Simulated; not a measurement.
# The cost of calculations on Ca2Mg3Ga2

The system is a crystal of composition Ca2Mg3Ga2. A run at the r²SCAN level (7 atoms, 8×8×8 k mesh) finished in 43 s, on 1 thread of an Intel Xeon 6975P-C (Granite Rapids). Every run below took under five minutes.

Cell: 7 atoms, space group Cmmm, edges of 10.990, 10.990 and 3.608 Å, angles of 90°, 90° and 156.6°, 24.77 Å³ per atom. Single points with forces and stress, computed with an electronic-structure code. Settings: an 8×8×8 k mesh; no spin polarisation. Hardware for each run: 1 thread of an Intel Xeon 6975P-C (Granite Rapids).

| Method | Basis | Gap (eV) | Pressure (GPa) | Largest force (eV/Å) | Wall time | Notes |
| --- | --- | --- | --- | --- | --- | --- |
| PBE | PAW, 420 eV | none | 0.0 | 0.003 | 1.8 min | also bands on a path, DOS, Bader charges, populations and fields on a grid |
| r²SCAN | PAW, 500 eV | none | −0.8 | 0.117 | 43 s |  |

No ratio is drawn from the two times, since the runs differ in settings.

The r²SCAN run was launched with `dft run input.yaml --threads 1 --pin off --max-ram 2560MiB --backend cpu --events-out ev --progress --plain --runs-dir out`.

Times are wall-clock times, each measured once on a shared host, where other jobs can slow it. The times of the program are those of a development build of December 2026. Results belong to these settings; their convergence is not shown here.
